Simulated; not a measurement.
The cost of calculations on C2H5N2

C2H5N2 has 9 atoms, and is taken here as neutral and with spin multiplicity 2. A run at the CCSD(T)/def2-TZVPP level (194 basis functions) finished in 2.1 min, on 4 threads of an Arm Neoverse V1. Every run below took under five minutes.

Neighbour distances: C–N 1.15 Å, C–C 1.45 Å, N–H 1.03 Å, C–H 1.09 Å. No bond of normal length joins C2H3N and NH2, which come within 2.62 Å. Single points, computed with an electronic-structure code. Settings: unrestricted. Each run used 4 threads of an Arm Neoverse V1.

Method     Basis                       Energy (hartree)  Correlation energy (hartree)  Wall time  Notes
LDA        def2-TZVPP (194 functions)  −187.04845        –                             0.85 s
PBE-D4     def2-TZVPP (194 functions)  −188.47620        –                             1.6 s
B97M-V     def2-TZVPP (194 functions)  −188.69573        –                             6.5 s
r²SCAN-D4  def2-TZVPP (194 functions)  −188.60402        –                             3.2 s
HF         STO-3G (25 functions)       −185.10993        –                             0.15 s
B3LYP-D4   def2-TZVPP (194 functions)  −188.72883        –                             2.2 s
PBE0-D4    def2-TZVPP (194 functions)  −188.48810        –                             2.2 s
ωB97M-V    def2-TZVPP (194 functions)  −188.63359        –                             6.0 s
B2PLYP     def2-TZVPP (194 functions)  −188.56073        –                             3.4 s      4 frozen orbitals
MP2        def2-QZVPP (378 functions)  −188.32644        −0.74718                      16 s       4 frozen orbitals
RPA@PBE    def2-TZVPP (194 functions)  −188.68069        −1.14556                      3.3 s      4 frozen orbitals
CCSD(T)    def2-TZVPP (194 functions)  −188.33286        −0.76189                      2.1 min    4 frozen orbitals

No ratio to PBE-D4/def2-TZVPP is drawn for the higher levels, because of different settings or searches for a lower state.

The CCSD(T)/def2-TZVPP run was launched with:
    dft run in.yaml --threads 4 --pin off --events-out ev --progress --plain --max-ram 9574MiB

Times are wall-clock times, each measured once on a host shared with other jobs, which makes it rough. The program was a development build of December 2026, and later builds may differ in speed. Unless noted, its times include a search for a lower state from other starts. Results belong to these settings; their convergence is not shown here.
